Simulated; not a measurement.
The cost of calculations on Si3O4

Si3O4 has 7 atoms, and is taken here with a charge of −1 and with spin multiplicity 2. A run at the CCSD(T)/def2-SVPD level (164 basis functions) took 2.4 min, on 4 threads of an Arm Neoverse V2, building on an earlier run. Every run below took under five minutes.

Neighbour distances: Si–Si 2.37 Å, Si–O 1.54 to 1.80 Å. Single points, computed with an electronic-structure code. Settings: unrestricted; no search from other starts.

Method      Basis                       Energy (hartree)  Correlation energy (hartree)  Wall time  Hardware                          Notes
PBE-D4      def2-TZVPD (289 functions)  −1169.08413       –                             6.5 s      4 threads, Arm Neoverse V2        started from an earlier run
r²SCAN-D4   def2-TZVPD (289 functions)  −1169.59740       –                             15 s       4 threads, Arm Neoverse V2        started from an earlier run
HF          def2-TZVPD (289 functions)  −1166.65059       –                             10 s       4 threads, Arm Neoverse V2        started from an earlier run
PBE0-D4     def2-TZVPD (289 functions)  −1169.13178       –                             14 s       4 threads, Arm Neoverse V2        started from an earlier run
r²SCAN0-D4  def2-TZVPD (289 functions)  −1169.52381       –                             21 s       4 threads, Arm Neoverse V2        started from an earlier run
ωB97M-V     6-31++G** (138 functions)   −1169.47699       –                             17 s       4 threads, Arm Neoverse V2        also forces
PBE-QIDH    def2-TZVPD (289 functions)  −1168.82149       –                             37 s       4 threads, Intel Xeon at 2.5 GHz  19 frozen orbitals; started from an earlier run
MP2         def2-TZVPD (289 functions)  −1167.90626       −1.25565                      11 s       4 threads, Arm Neoverse V2        19 frozen orbitals; started from an earlier run
RPA@PBE     def2-TZVPD (289 functions)  −1168.46840       −1.92972                      14 s       4 threads, Arm Neoverse V2        19 frozen orbitals; started from an earlier run
CCSD(T)     def2-SVPD (164 functions)   −1167.06327       −1.09280                      2.4 min    4 threads, Arm Neoverse V2        19 frozen orbitals; started from an earlier run

No ratio to PBE-D4/def2-TZVPD is drawn for the higher levels, because of different hardware or settings or a start from an earlier run.

The CCSD(T)/def2-SVPD run was launched with:
    dft run in.yaml --threads 4 --pin off --events-out ev --progress --plain --max-ram 4787MiB

Times are wall-clock times, each measured once on a shared host, where other jobs can slow it. The times of the program are those of a development build of December 2026. The results hold for the settings shown, and need not be converged.
